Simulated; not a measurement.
# BeH2: results and run times by method

The system is a crystal of composition BeH2. A run at the r²SCAN level (9 atoms, 6×6×6 k mesh) took 1.9 min, on 1 thread of an Arm Neoverse V2. Every run below took under five minutes.

Cell: 9 atoms, space group R32, edges of 4.416 Å, angles of 96.6°, 9.36 Å³ per atom. Single points, run with an electronic-structure code. Settings: a 6×6×6 k mesh; no spin polarisation. Each run used 1 thread of an Arm Neoverse V2.
- PBE (plane waves to 420 eV with PAW; started from an earlier run; also analysis of states): 4.8 s; gap 4.99 eV
- r²SCAN (plane waves to 500 eV with PAW; also forces, stress, bands on a path, DOS, Bader charges, populations and fields on a grid): 1.9 min; gap 5.36 eV, pressure −0.7 GPa, largest force 0.091 eV/Å

No cost ratio is given, since the runs differ in settings.

The r²SCAN run was launched with `dft run input.yaml --threads 1 --pin off --max-ram 2560MiB --backend cpu --events-out ev --progress --plain --runs-dir out`.

Each time is the wall time of a single run on a host shared with other jobs, which makes it rough. The program was a development build of December 2026, and later builds may differ in speed. Gaps are read on the k mesh, which can miss the band edges. The results hold for the settings shown, and need not be converged.
